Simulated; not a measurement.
# What HF and r²SCAN cost for BGeNH5OCl

BGeNH5OCl has 10 atoms, and is taken here as neutral and with spin multiplicity 1. A run at the r²SCAN-D4/def2-SVP level (117 basis functions) took 2.5 s, on 2 threads of an Intel Xeon Platinum 8259CL (Cascade Lake). Every run below took under ten seconds.

Neighbour distances include: Ge–Cl 2.18 Å, B–O 1.39 Å, B–N 1.37 Å, Ge–H 1.71 Å. No bond of normal length joins BNH4O and GeHCl, which come within 2.04 Å. Single points, computed with an electronic-structure code. Hardware for each run: 2 threads of an Intel Xeon Platinum 8259CL (Cascade Lake).

| Method | Basis | Energy (hartree) | HOMO–LUMO gap (eV) | Wall time | Notes |
| --- | --- | --- | --- | --- | --- |
| r²SCAN-D4 | def2-SVP (117 functions) | −2694.51149 | 3.78 | 2.5 s | no search from other starts |
| HF | STO-3G (47 functions) | −2661.30140 | – | 0.50 s |  |

No ratio is drawn from the two times, since the runs differ in settings.

The r²SCAN-D4/def2-SVP run was launched with `dft run input.yaml --threads 2 --pin off --max-ram 4350MiB --events-out events.jsonl --progress --plain --runs-dir runs`.

Times are wall-clock times, each measured once on a shared host, where other jobs can slow it. The program was a development build of December 2026, and later builds may differ in speed. Unless noted, its times include a search for a lower state from other starts. The results hold for the settings shown, and need not be converged.
